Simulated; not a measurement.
# The cost of calculations on C7H8O

C7H8O (SMILES Cc1ccc(O)cc1) has 16 atoms, and is taken here as neutral and with spin multiplicity 1. A run at the CCSD(T)/def2-TZVPP level (360 basis functions) needed 28 s, on one NVIDIA H100 GPU and 2 threads of an AMD EPYC 7R13 (Zen 3).

Neighbour distances: C–O 1.36 Å, C–C 1.38 to 1.50 Å, O–H 0.96 Å, C–H 1.08 to 1.09 Å. Single points, run with an electronic-structure code. Each one ran with one NVIDIA H100 GPU and 2 threads of an AMD EPYC 7R13 (Zen 3).

| Method | Basis | Energy (hartree) | Correlation energy (hartree) | HOMO–LUMO gap (eV) | Dipole (D) | Wall time | Notes |
| --- | --- | --- | --- | --- | --- | --- | --- |
| LDA | def2-TZVPP (360 functions) | −343.87521 | – | 4.08 | – | 8.0 s |  |
| revPBE-D4 | def2-TZVPP (360 functions) | −346.86882 | – | 4.17 | – | 11 s |  |
| B97M-V | def2-TZVPP (360 functions) | −346.91585 | – | 4.53 | – | 7.5 s |  |
| r²SCAN-D4 | def2-TZVPP (360 functions) | −346.72777 | – | 4.47 | 1.24 | 9.0 s | also forces |
| HSE06-D4 | def2-TZVPP (360 functions) | −346.50555 | – | 5.28 | – | 15 s |  |
| PBE0-D4 | def2-TZVPP (360 functions) | −346.52546 | – | 6.05 | – | 7.5 s |  |
| r²SCANh-D4 | def2-TZVPP (360 functions) | −346.71119 | – | 5.19 | – | 8.5 s |  |
| B2PLYP | def2-TZVPP (360 functions) | −346.62678 | – | – | – | 10 s | 8 frozen orbitals |
| MP2 | def2-QZVPP (696 functions) | −346.19247 | −1.44770 | – | – | 14 s | 8 frozen orbitals |
| RPA@PBE | def2-TZVPP (360 functions) | −346.80258 | −2.14487 | – | – | 8.0 s | 8 frozen orbitals |
| CCSD(T) | def2-TZVPP (360 functions) | −346.18646 | −1.45653 | – | – | 28 s | 8 frozen orbitals |

No ratio to LDA/def2-TZVPP is drawn for the higher levels, because of different settings or a GPU on a shared host.

Neighbour distances at the start: C–O 1.36 Å, C–C 1.40 to 1.51 Å, O–H 0.97 Å, C–H 1.10 to 1.11 Å. Geometry optimisations, run with an electronic-structure code. Each run used 4 threads of an Intel Xeon at 2.5 GHz (Skylake/Cascade Lake).

| Method | Basis | Energy (hartree) | Dipole (D) | Wall time |
| --- | --- | --- | --- | --- |
| PBE-D4 | def2-SVP (152 functions) | −346.11763 | 1.26 | 82 s |
| r²SCAN-D4 | def2-TZVP (296 functions) | −346.72340 | 1.29 | 7.5 min |
| B3LYP-D4 | def2-TZVP (296 functions) | −346.94802 | 1.31 | 15 min |

No ratio to PBE-D4/def2-SVP is drawn for r²SCAN-D4/def2-TZVP or B3LYP-D4/def2-TZVP, since the runs differ in settings.

The CCSD(T)/def2-TZVPP run was launched with `dft run in.yaml --threads 2 --pin off --events-out ev --progress --plain --max-ram 32768MiB --backend cuda --devices 0, --max-vram 18GiB`.

Times are wall-clock times, each measured once on a host shared with other jobs, which makes it rough. Other jobs may have used the GPU too. The times of the program are those of a development build of December 2026. Unless noted, its times include a search for a lower state from other starts. Results belong to these settings; their convergence is not shown here.
